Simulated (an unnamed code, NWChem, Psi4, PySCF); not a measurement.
# C4H6 at 21 levels of theory: results, times and hardware

C4H6 has 10 atoms, and is taken here as neutral and with spin multiplicity 1. A run at the CCSD(T)/cc-pVQZ level (400 basis functions) took 28 s in the unnamed code, on one NVIDIA H100 GPU and 2 threads of an AMD EPYC 7R13 (Zen 3).

Neighbour distances: C–C 1.22 to 1.46 Å, C–H 1.09 Å. Single points, run with the unnamed code.

| Method | Basis | Energy (hartree) | Correlation energy (hartree) | HOMO–LUMO gap (eV) | Wall time | Hardware | Notes |
| --- | --- | --- | --- | --- | --- | --- | --- |
| PBE | cc-pVQZ (400 functions) | −155.82458 | – | 6.20 | 18 s | 1 × NVIDIA H100 + 2 threads, AMD EPYC 7R13 (Zen 3) |  |
| B97M-V | cc-pVQZ (400 functions) | −156.04628 | – | – | 18 s | 1 × NVIDIA H100 + 2 threads, AMD EPYC 7R13 (Zen 3) |  |
| r²SCAN | cc-pVQZ (400 functions) | −155.93970 | – | – | 22 s | 1 × NVIDIA H100 + 2 threads, AMD EPYC 7R13 (Zen 3) |  |
| HF | cc-pVQZ (400 functions) | −154.97282 | – | – | 38 s | 1 thread, AMD EPYC 7R13 (Zen 3) | unrestricted |
| B3LYP | cc-pVQZ (400 functions) | −156.05238 | – | – | 12 s | 1 × NVIDIA H100 + 2 threads, AMD EPYC 7R13 (Zen 3) |  |
| PBE0 | cc-pVQZ (400 functions) | −155.84325 | – | 8.10 | 15 s | 1 × NVIDIA H100 + 2 threads, AMD EPYC 7R13 (Zen 3) |  |
| ωB97M-V | cc-pVQZ (400 functions) | −155.95811 | – | 11.49 | 16 s | 1 × NVIDIA H100 + 2 threads, AMD EPYC 7R13 (Zen 3) |  |
| B2PLYP | cc-pVQZ (400 functions) | −155.90826 | – | – | 18 s | 1 × NVIDIA H100 + 2 threads, AMD EPYC 7R13 (Zen 3) | 4 frozen orbitals |
| RPA@PBE | cc-pVQZ (400 functions) | −156.09466 | −1.15901 | – | 22 s | 1 × NVIDIA H100 + 2 threads, AMD EPYC 7R13 (Zen 3) | 4 frozen orbitals |
| MRCISD+Q(8,8) | STO-3G (26 functions) | −153.33736 | – | – | 9.5 s | 1 thread, AMD EPYC 7R13 (Zen 3) | frozen core |
| CCSD(T) | cc-pVQZ (400 functions) | −155.72668 | −0.75386 | – | 28 s | 1 × NVIDIA H100 + 2 threads, AMD EPYC 7R13 (Zen 3) | 4 frozen orbitals |
| CCSDT(Q) | STO-3G (26 functions) | −153.33730 | −0.30376 | – | 3.5 s | 1 thread, AMD EPYC 7R13 (Zen 3) | 4 frozen orbitals |
| CCSDTQ | STO-3G (26 functions) | −153.33732 | −0.30378 | – | 20 s | 1 × NVIDIA H100 + 2 threads, AMD EPYC 7R13 (Zen 3) | 4 frozen orbitals |

No ratio to PBE/cc-pVQZ is drawn for the higher levels, because of different hardware or settings or a GPU on a shared host. A busy host probably lengthened several of these runs.

Another geometry was used too. Neighbour distances: C–C 1.20 to 1.45 Å, C–H 1.09 Å. Single points, run with Psi4 1.11. Settings: cc-pVDZ (86 functions).

| Method | Energy (hartree) | Correlation energy (hartree) | HOMO–LUMO gap (eV) | Hardware | Notes |
| --- | --- | --- | --- | --- | --- |
| revPBE | −155.93643 | – | 6.63 | 1 thread, Intel Xeon Platinum 8488C (Sapphire Rapids) |  |
| TPSS | −156.01174 | – | 6.87 | 1 thread, Intel Xeon Platinum 8488C (Sapphire Rapids) |  |
| HF | −154.92087 | – | 15.02 | 1 thread, AMD EPYC 9R45 (Zen 5) | also forces |
| PBE0 | −155.78576 | – | 8.90 | 1 thread, Intel Xeon Platinum 8488C (Sapphire Rapids) |  |
| DSD-PBEP86 | −155.62677 | – | – | 1 thread, Intel Xeon at 2.7 GHz | 4 frozen orbitals; density fitting for correlation |
| MP2 | −155.45795 | −0.53708 | – | 1 thread, AMD EPYC 9R45 (Zen 5) | 4 frozen orbitals |
| MP3 | −155.49142 | −0.57055 | – | 1 thread, Intel Xeon at 2.7 GHz | 4 frozen orbitals |
| CCSD(T) | −155.51989 | −0.59902 | – | 1 thread, Intel Xeon Platinum 8259CL (Cascade Lake) | 4 frozen orbitals |

MP2 gives 90 % of the correlation energy of CCSD(T).

Another geometry was used too. Neighbour distances: C–C 1.21 to 1.45 Å, C–H 1.10 Å. Single points, computed with PySCF 2.14.0 (with in-house routines). Settings: def2-TZVP (160 functions); density fitting. Each one ran with 1 thread of an AMD EPYC 7B13 (Zen 3).

| Method | Energy (hartree) | HOMO–LUMO gap (eV) |
| --- | --- | --- |
| PBE-D3(BJ) | −155.82089 | 6.44 |
| r²SCAN-D3(BJ) | −155.93233 | 6.98 |
| HF | −154.96574 | 13.57 |
| PBE0-D3(BJ) | −155.83980 | 8.50 |

Neighbour distances: C–C 1.20 to 1.45 Å, C–H 1.09 Å. Single points, run with NWChem 7.3.0. Settings: cc-pVDZ (86 functions).

| Method | Energy (hartree) | Correlation energy (hartree) | HOMO–LUMO gap (eV) | Hardware | Notes |
| --- | --- | --- | --- | --- | --- |
| PBE | −155.75933 | – | 6.62 | 1 thread, Intel Xeon Platinum 8488C (Sapphire Rapids) | also forces |
| r²SCAN | −155.87948 | – | 7.17 | 1 thread, Intel Xeon Platinum 8488C (Sapphire Rapids) | also forces |
| HF | −154.92087 | – | 15.02 | 1 thread, Intel Xeon Platinum 8488C (Sapphire Rapids) | also forces |
| PBE0 | −155.78576 | – | 8.90 | 1 thread, Intel Xeon Platinum 8488C (Sapphire Rapids) | also forces |
| B2PLYP | −155.79900 | – | – | 1 thread, AMD EPYC 7R43 (Zen 3) | 4 frozen orbitals |
| MP2 | −155.45795 | −0.53708 | – | 1 thread, Intel Xeon Platinum 8488C (Sapphire Rapids) | 4 frozen orbitals; also forces |
| MP3 | −155.49142 | −0.57055 | – | 1 thread, Intel Xeon Platinum 8259CL (Cascade Lake) | 4 frozen orbitals |
| CCSD(T) | −155.51989 | −0.59902 | – | 1 thread, Intel Xeon Platinum 8488C (Sapphire Rapids) | 4 frozen orbitals |

MP2 gives 90 % of the correlation energy of CCSD(T).

The CCSD(T)/cc-pVQZ run was launched with `dft run in.yaml --threads 2 --pin off --events-out ev --progress --plain --max-ram 24576MiB --backend cuda --devices 0, --max-vram 18GiB`.

Times are wall-clock times, each measured once on a host shared with other jobs, which makes it rough. Other jobs may have used the GPU too. The times of the unnamed code are those of a development build of December 2026. Unless noted, its times include a search for a lower state from other starts. Results belong to these settings; their convergence is not shown here.
